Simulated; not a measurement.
# CHBFOZn at 2 levels of theory: results, times and hardware

CHBFOZn has 6 atoms, and is taken here as neutral and with spin multiplicity 2. A run at the r²SCAN-D4/def2-SVP level (92 basis functions) took 1.8 s, on 2 threads of an Intel Xeon 6975P-C (Granite Rapids). Every run below took under ten seconds.

Neighbour distances include: Zn–O 2.20 Å, Zn–C 2.44 Å, Zn–B 2.06 Å, C–O 1.28 Å. Single points, computed with an electronic-structure code. Settings: unrestricted. Hardware for each run: 2 threads of an Intel Xeon 6975P-C (Granite Rapids).
- r²SCAN-D4 (def2-SVP, 92 functions; no search from other starts): 1.8 s; energy −2017.43095 hartree
- HF (STO-3G, 39 functions): 4.8 s; energy −1991.70267 hartree

No ratio is drawn from the two times, since the runs differ in settings. ⟨S²⟩ of the unrestricted determinant reaches 2.10, against 0.75 for a pure spin state.

The r²SCAN-D4/def2-SVP run was launched with `dft run input.yaml --threads 2 --pin off --max-ram 4350MiB --events-out events.jsonl --progress --plain --runs-dir runs`.

Each time is the wall time of a single run on a host shared with other jobs, which makes it rough. The times of the program are those of a development build of December 2026. Unless noted, its times include a search for a lower state from other starts. Results belong to these settings; their convergence is not shown here.
